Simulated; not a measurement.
What B3LYP and RPA@PBE0 cost for BSi2H7

BSi2H7 has 10 atoms, and is taken here with a charge of −1 and with spin multiplicity 2. A run at the RPA@PBE0/cc-pVDZ level (85 basis functions) finished in 12 s, on 2 threads of an Arm Neoverse V1. Every run below took under a minute.

Neighbour distances: Si–Si 2.36 Å, B–Si 1.99 Å, Si–H 1.49 Å, B–H 1.20 Å. Single points, run with an electronic-structure code. Each one ran with 2 threads of an Arm Neoverse V1.

Method    Basis                      Energy (hartree)  Correlation energy (hartree)  Wall time  Notes
B3LYP     6-31++G** (104 functions)  −608.04485        –                             4.3 s      unrestricted
RPA@PBE0  cc-pVDZ (85 functions)     −607.10750        −0.55914                      12 s       11 frozen orbitals; restricted open-shell

No cost ratio is given, since the runs differ in settings.

The RPA@PBE0/cc-pVDZ run was launched with:
    dft run in.yaml --threads 2 --pin off --events-out ev --progress --plain --max-ram 4352MiB

Each time is the wall time of a single run on a shared host, where other jobs can slow it. The program was a development build of December 2026, and later builds may differ in speed. Unless noted, its times include a search for a lower state from other starts. Results belong to these settings; their convergence is not shown here.
